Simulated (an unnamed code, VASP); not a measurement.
# The cost of calculations on CaAl15O24

The system is a supercell of composition CaAl15O24 with a charge of −1 per cell. A run at the HSE06 level (40 atoms, 1×1×1 shifted k mesh) needed 20 s in the unnamed code, on 8 threads of an Arm Neoverse V1, building on an earlier run.

Cell: 40 atoms, edges of 5.181, 10.361 and 10.361 Å, angles of 55.3°, 8.76 Å³ per atom. Single points with forces, run with the unnamed code. Settings: a 1×1×1 shifted k mesh; no spin polarisation. Each run used 8 threads of an Arm Neoverse V1.
- PBE (plane waves to 550 eV with PAW (an earlier set)): 3.7 s; gap 6.52 eV, largest force 0.010 eV/Å
- r²SCAN (plane waves to 500 eV with PAW (an earlier set)): 5.1 s; gap 7.39 eV, largest force 0.180 eV/Å
- HSE06 (plane waves to 420 eV with PAW (an earlier set); started from an earlier run; also populations and analysis of states): 20 s; gap 8.49 eV, largest force 0.213 eV/Å

No ratio to PBE is drawn for r²SCAN or HSE06, since the runs differ in settings.

The cell is the same as above. Single points with forces and stress, run with VASP 6.6.1. Settings: no spin polarisation.
- PBE (plane waves to 520 eV with PAW (Al, Ca_sv, O); 1×1×1 mesh): largest force 0.793 eV/Å
- r²SCAN (plane waves to 580 eV with PAW (Al, Ca_sv, O); 1×1×1 shifted mesh; symmetry off): largest force 0.293 eV/Å
- HSE06 (plane waves to 520 eV with PAW (Al, Ca_sv, O); 1×1×1 shifted mesh; PRECFOCK = Fast; symmetry off; also fields on a grid): largest force 0.265 eV/Å

The HSE06 (unnamed code) run was launched with `dft run input.yaml --threads 8 --pin off --max-ram 18841MiB --backend cpu --events-out ev --progress --plain --runs-dir out`.

Times are wall-clock times, each measured once on a shared host, where other jobs can slow it. The times of the unnamed code are those of a development build of December 2026. Gaps lie between the cell's highest filled and lowest empty level on the k mesh. The 1×1×1 mesh is coarse, and a denser one would cost more. Results belong to these settings; their convergence is not shown here.
